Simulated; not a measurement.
What PBE and CCSD(T) cost for ZnO2

ZnO2 has 3 atoms, and is taken here with a charge of −1 and with spin multiplicity 2. A run at the CCSD(T)/def2-TZVPPD level (147 basis functions) finished in 19 s, on 4 threads of an Arm Neoverse V2, building on an earlier run. Every run below took under a minute.

Neighbour distances: Zn–O 1.74 Å. Single points, computed with an electronic-structure code. Settings: unrestricted; no search from other starts. Each one ran with 4 threads of an Arm Neoverse V2.

Method      Basis                        Energy (hartree)  Correlation energy (hartree)  Wall time  Notes
BLYP-D4     def2-TZVPD (131 functions)   −1929.97928       –                             6.0 s      started from an earlier run
PBE-D4      def2-TZVPD (131 functions)   −1929.47868       –                             4.8 s      started from an earlier run
r²SCAN-D4   def2-TZVPD (131 functions)   −1929.80008       –                             7.0 s      started from an earlier run
HF          def2-TZVPD (131 functions)   −1927.51578       –                             3.2 s      started from an earlier run
B3LYP-D4    6-31G (45 functions)         −1929.49211       –                             2.3 s
PBE0-D4     def2-TZVPD (131 functions)   −1929.45967       –                             7.5 s      started from an earlier run; also forces
r²SCAN0-D4  def2-TZVPD (131 functions)   −1929.71314       –                             17 s       started from an earlier run
MP2         def2-TZVPD (131 functions)   −1928.37248       −0.85669                      1.8 s      11 frozen orbitals; started from an earlier run
RPA@PBE     def2-TZVPD (131 functions)   −1928.72031       −1.32411                      4.1 s      11 frozen orbitals; started from an earlier run
CCSD(T)     def2-TZVPPD (147 functions)  −1928.49450       −0.97802                      19 s       11 frozen orbitals; started from an earlier run

No ratio to PBE-D4/def2-TZVPD is drawn for the higher levels, because of different settings or a start from an earlier run. The highest filled level lies above zero in at least one run, where the extra charge is then held only by the finite basis. ⟨S²⟩ of the unrestricted determinant reaches 1.36, against 0.75 for a pure spin state. The T1 diagnostic reaches 0.084, so coupled cluster is less dependable here than usual.

The CCSD(T)/def2-TZVPPD run was launched with:
    dft run in.yaml --threads 4 --pin off --events-out ev --progress --plain --max-ram 3916MiB

Times are wall-clock times, each measured once on a shared host, where other jobs can slow it. The times of the program are those of a development build of December 2026. Results belong to these settings; their convergence is not shown here.
